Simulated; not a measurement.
# What PBE and CCSD(T) cost for GeSi2

GeSi2 has 3 atoms, and is taken here as neutral and with spin multiplicity 5, which need not be its ground state. A run at the CCSD(T)/def2-TZVPP level (132 basis functions) needed 9.5 s, on 4 threads of an Arm Neoverse V2, building on an earlier run.

Neighbour distances: Ge–Si 2.35 to 2.59 Å, Si–Si 2.29 Å. Single points, computed with an electronic-structure code. Settings: unrestricted; no search from other starts; started from an earlier run. Each one ran with 4 threads of an Arm Neoverse V2.

| Method | Basis | Energy (hartree) | Correlation energy (hartree) | Wall time | Notes |
| --- | --- | --- | --- | --- | --- |
| BLYP-D4 | def2-TZVP (122 functions) | −2655.91938 | – | 4.9 s |  |
| PBE-D4 | def2-TZVP (122 functions) | −2655.25190 | – | 2.9 s |  |
| r²SCAN-D4 | def2-TZVP (122 functions) | −2655.78343 | – | 8.0 s |  |
| HSE06-D4 | def2-TZVP (122 functions) | −2655.33459 | – | 4.2 s |  |
| LC-ωPBE | def2-TZVP (122 functions) | −2655.33977 | – | 3.9 s |  |
| ωB97M-V | def2-TZVP (122 functions) | −2655.68200 | – | 18 s |  |
| B2PLYP | def2-TZVP (122 functions) | −2655.22761 | – | 4.0 s | 19 frozen orbitals |
| MP2 | def2-TZVP (122 functions) | −2653.48504 | −0.37556 | 1.3 s | 19 frozen orbitals |
| RPA@PBE | def2-TZVP (122 functions) | −2653.71738 | −0.66313 | 2.2 s | 19 frozen orbitals |
| CCSD(T) | def2-TZVPP (132 functions) | −2653.54288 | −0.43326 | 9.5 s | 19 frozen orbitals |

No ratio to PBE-D4/def2-TZVP is drawn for the higher levels, because of different settings or a start from an earlier run. ⟨S²⟩ of the unrestricted determinant reaches 6.46, against 6.00 for a pure spin state.

The CCSD(T)/def2-TZVPP run was launched with `dft run in.yaml --threads 4 --pin off --events-out ev --progress --plain --max-ram 3916MiB`.

Each time is the wall time of a single run on a shared host, where other jobs can slow it. The times of the program are those of a development build of December 2026. Results belong to these settings; their convergence is not shown here.
